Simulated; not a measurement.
# The cost of calculations on C5H7ClO

C5H7ClO (SMILES CCC=C(Cl)C=O) has 14 atoms, and is taken here as neutral and with spin multiplicity 1. A run at the CCSD(T)/def2-SVP level (137 basis functions) took 27 s, on 4 threads of an Arm Neoverse V1. Every run below took under a minute.

Neighbour distances: C–Cl 1.75 Å, C–O 1.21 Å, C–C 1.35 to 1.53 Å, C–H 1.10 to 1.12 Å. Single points, run with an electronic-structure code. Each one ran with 4 threads of an Arm Neoverse V1.

| Method | Basis | Energy (hartree) | Correlation energy (hartree) | Wall time | Notes |
| --- | --- | --- | --- | --- | --- |
| MP2 | def2-TZVPP (326 functions) | −729.10503 | −1.23991 | 12 s | 11 frozen orbitals |
| CCSD(T) | def2-SVP (137 functions) | −728.49293 | −1.08968 | 27 s | 11 frozen orbitals |

No cost ratio is given, since the runs differ in settings.

Another geometry was used too. Neighbour distances: C–Cl 1.73 Å, C–O 1.20 Å, C–C 1.34 to 1.53 Å, C–H 1.08 to 1.11 Å. Single point, run with an electronic-structure code. Settings: def2-SVP (137 functions); no search from other starts. r²SCAN-D4 took 1.9 s on 4 threads of an Arm Neoverse V1. Result: energy −729.61414 hartree.

The CCSD(T)/def2-SVP run was launched with `dft run input.yaml --threads 4 --pin off --max-ram 7830MiB --events-out events.jsonl --progress --plain --runs-dir runs`.

Times are wall-clock times, each measured once on a shared host, where other jobs can slow it. The program was a development build of December 2026, and later builds may differ in speed. Unless noted, its times include a search for a lower state from other starts. Results belong to these settings; their convergence is not shown here.
